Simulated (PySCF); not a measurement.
# The cost of calculations on C2NS

C2NS (SMILES [N-]=C=C=S) has 4 atoms, and is taken here with a charge of −1 and with spin multiplicity 1. A run at the HSE06/ma-def2-TZVP level (146 basis functions) needed 18 s in PySCF, on 1 thread of an Intel Xeon at 2.5 GHz. Every run below took under a minute.

Neighbour distances: C–S 1.67 Å, C–N 1.18 Å, C–C 1.41 Å. Single points, run with PySCF 2.14.0 (with in-house routines). Settings: density fitting. Each run used 1 thread of an Intel Xeon at 2.5 GHz.
- BP86 (aug-pcseg-1, 96 functions): 8.8 s; energy −529.14719 hartree, HOMO–LUMO gap 0.49 eV
- HSE06 (ma-def2-TZVP, 146 functions): 18 s; energy −528.91783 hartree, HOMO–LUMO gap 1.68 eV

No cost ratio is given, since the runs differ in settings. The highest filled level lies above zero in at least one run, where the extra charge is then held only by the finite basis.

Times are wall-clock times, each measured once on a shared host, where other jobs can slow it. The results hold for the settings shown, and need not be converged.
